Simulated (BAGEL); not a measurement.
# Timings for BPH4Cl: HF, B3LYP and more

BPH4Cl (SMILES P[BH2-]Cl) has 7 atoms, and is taken here with a charge of −1 and with spin multiplicity 1. A run at the B3LYP/aug-cc-pVDZ level (113 basis functions) needed 6.9 s in BAGEL, on 1 thread of an Arm Neoverse V2. Every run below took under ten seconds.

Neighbour distances: B–Cl 1.86 Å, B–P 1.98 Å, P–H 1.38 Å, B–H 1.20 Å. Single points, run with BAGEL 1.2.2. Settings: aug-cc-pVDZ (113 functions); density fitting with qzvpp-jkfit. Each one ran with 1 thread of an Arm Neoverse V2.
- HF: 1.4 s; energy −827.32175 hartree, HOMO–LUMO gap 8.15 eV
- B3LYP: 6.9 s; energy −828.94538 hartree, HOMO–LUMO gap 4.57 eV
- PBE0: 7.2 s; energy −828.58522 hartree, HOMO–LUMO gap 4.90 eV

No ratio to HF is drawn for B3LYP or PBE0, because of a very short run.

The B3LYP run was launched with `BAGEL_NUM_THREADS=1 BAGEL dft.json > dft.out`.

Each time is the wall time of a single run on a host shared with other jobs, which makes it rough. The results hold for the settings shown, and need not be converged.
